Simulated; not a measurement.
How long does MP2 take for Na6Mo?

Na6Mo has 7 atoms, and is taken here with a charge of +1 and with spin multiplicity 2. A run at the MP2/def2-TZVP level (232 basis functions) finished in 15 s, on 4 threads of an Arm Neoverse V2, building on an earlier run. Every run below took under a minute.

Neighbour distances: Na–Mo 3.26 to 3.30 Å, Na–Na 3.62 to 3.76 Å. Single points, run with an electronic-structure code. Settings: unrestricted; no search from other starts. Each run used 4 threads of an Arm Neoverse V2.

Method      Basis                      Energy (hartree)  Correlation energy (hartree)  Wall time  Notes
BLYP-D4     def2-TZVP (232 functions)  −1041.73351       –                             13 s       core potential; started from an earlier run
PBE-D4      def2-TZVP (232 functions)  −1041.09232       –                             23 s       core potential; started from an earlier run; also forces
r²SCAN-D4   def2-TZVP (232 functions)  −1041.60877       –                             23 s       core potential; started from an earlier run
HF          STO-3G (81 functions)      −4894.35131       –                             1.9 s
PBE0-D4     def2-TZVP (232 functions)  −1041.14009       –                             20 s       core potential; started from an earlier run
r²SCANh-D4  def2-TZVP (232 functions)  −1041.57412       –                             32 s       core potential; started from an earlier run
B2PLYP      def2-TZVP (232 functions)  −1041.19412       –                             20 s       6 frozen orbitals; core potential; started from an earlier run
MP2         def2-TZVP (232 functions)  −1039.87525       −1.31919                      15 s       6 frozen orbitals; core potential; started from an earlier run

No ratio to PBE-D4/def2-TZVP is drawn for the higher levels, since the runs differ in settings. ⟨S²⟩ of the unrestricted determinant reaches 4.87, against 0.75 for a pure spin state.

The MP2/def2-TZVP run was launched with:
    dft run in.yaml --threads 4 --pin off --events-out ev --progress --plain --max-ram 4787MiB

Each time is the wall time of a single run on a shared host, where other jobs can slow it. The times of the program are those of a development build of December 2026. Results belong to these settings; their convergence is not shown here.
